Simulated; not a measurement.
# What r²SCAN and CCSD(T) cost for C3H10O2Si

C3H10O2Si (SMILES CC[Si](C)(O)O) has 16 atoms, and is taken here as neutral and with spin multiplicity 1. A run at the CCSD(T)/def2-SVP level (138 basis functions) finished in 57 s, on 2 threads of an Intel Xeon at 2.5 GHz (Skylake/Cascade Lake).

Neighbour distances include: Si–O 1.67 to 1.68 Å, Si–C 1.86 to 1.87 Å, C–C 1.53 Å, O–H 0.96 Å. Single points, computed with an electronic-structure code. Hardware for each run: 2 threads of an Intel Xeon at 2.5 GHz (Skylake/Cascade Lake).
- PBE0 (def2-SVPD, 210 functions; also forces): 21 s; energy −559.70128 hartree, HOMO–LUMO gap 8.14 eV, dipole 0.08 D
- MP2 (def2-TZVPP, 337 functions; 10 frozen orbitals): 33 s; energy −559.48321 hartree, correlation energy −1.13811 hartree
- CCSD(T) (def2-SVP, 138 functions; 10 frozen orbitals): 57 s; energy −558.90214 hartree, correlation energy −0.99273 hartree

No ratio to PBE0/def2-SVPD is drawn for MP2/def2-TZVPP or CCSD(T)/def2-SVP, since the runs differ in settings.

Another geometry was used too. Neighbour distances include: Si–O 1.64 Å, Si–C 1.90 Å, C–C 1.53 Å, O–H 0.95 Å. Single point, run with an electronic-structure code. Settings: def2-SVP (138 functions); no search from other starts. r²SCAN-D4 took 11 s on 2 threads of an Intel Xeon at 2.5 GHz (Skylake/Cascade Lake). Result: energy −559.92191 hartree.

The CCSD(T)/def2-SVP run was launched with `dft run input.yaml --threads 2 --pin off --max-ram 4350MiB --events-out events.jsonl --progress --plain --runs-dir runs`.

Times are wall-clock times, each measured once on a host shared with other jobs, which makes it rough. The times of the program are those of a development build of December 2026. Unless noted, its times include a search for a lower state from other starts. Results belong to these settings; their convergence is not shown here.
